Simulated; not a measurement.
# How long does PBE0 take for Zn4O4?

Zn4O4 has 8 atoms, and is taken here with a charge of +1 and with spin multiplicity 2. A run at the PBE0-D4/def2-SVP level (180 basis functions) needed 15 s, on 4 threads of an Arm Neoverse V1.

Neighbour distances: Zn–Zn 2.82 Å, Zn–O 1.78 Å. Single points, computed with an electronic-structure code. Settings: def2-SVP (180 functions); unrestricted; no search from other starts. Each run used 4 threads of an Arm Neoverse V1.
- PBE-D4 (started from an earlier run): 8.0 s; energy −7415.64663 hartree
- HF (started from an earlier run): 17 s; energy −7409.19645 hartree
- PBE0-D4: 15 s; energy −7415.69200 hartree

No ratio to PBE-D4 is drawn for PBE0-D4, since the runs differ in settings.

The PBE0-D4 run was launched with `dft run in.yaml --threads 4 --pin off --events-out ev --progress --plain --max-ram 4787MiB`.

Times are wall-clock times, each measured once on a host shared with other jobs, which makes it rough. The program was a development build of December 2026, and later builds may differ in speed. The results hold for the settings shown, and need not be converged.
